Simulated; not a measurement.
# What PBE and r²SCAN cost for OsO2

The system is a crystal of composition OsO2. A run at the r²SCAN level (3 atoms, 14×14×6 k mesh) finished in 50 s, on 2 threads of an Arm Neoverse V2. Every run below took under a minute.

Cell: 3 atoms, space group P-3m1, edges of 2.779, 2.779 and 5.951 Å, angles of 90°, 90° and 120°, 13.27 Å³ per atom. Single points with forces and stress, run with an electronic-structure code. Settings: a 14×14×6 k mesh. Each one ran with 2 threads of an Arm Neoverse V2.

| Method | Basis | Gap (eV) | Pressure (GPa) | Largest force (eV/Å) | Net moment (μB) | Wall time | Notes |
| --- | --- | --- | --- | --- | --- | --- | --- |
| PBE | PAW, 420 eV | none | 0.0 | 0.000 | – | 2.4 s | no spin polarisation |
| r²SCAN | PAW, 500 eV | none | −5.5 | 0.536 | 0.32 | 50 s | spin-polarised; also populations and fields on a grid |

No cost ratio is given, since the runs differ in settings.

The r²SCAN run was launched with `dft run input.yaml --threads 2 --pin off --max-ram 2662MiB --backend cpu --events-out ev --progress --plain --runs-dir out`.

Times are wall-clock times, each measured once on a host shared with other jobs, which makes it rough. The times of the program are those of a development build of December 2026. With spin, its times can include a search for a lower state. Results belong to these settings; their convergence is not shown here.
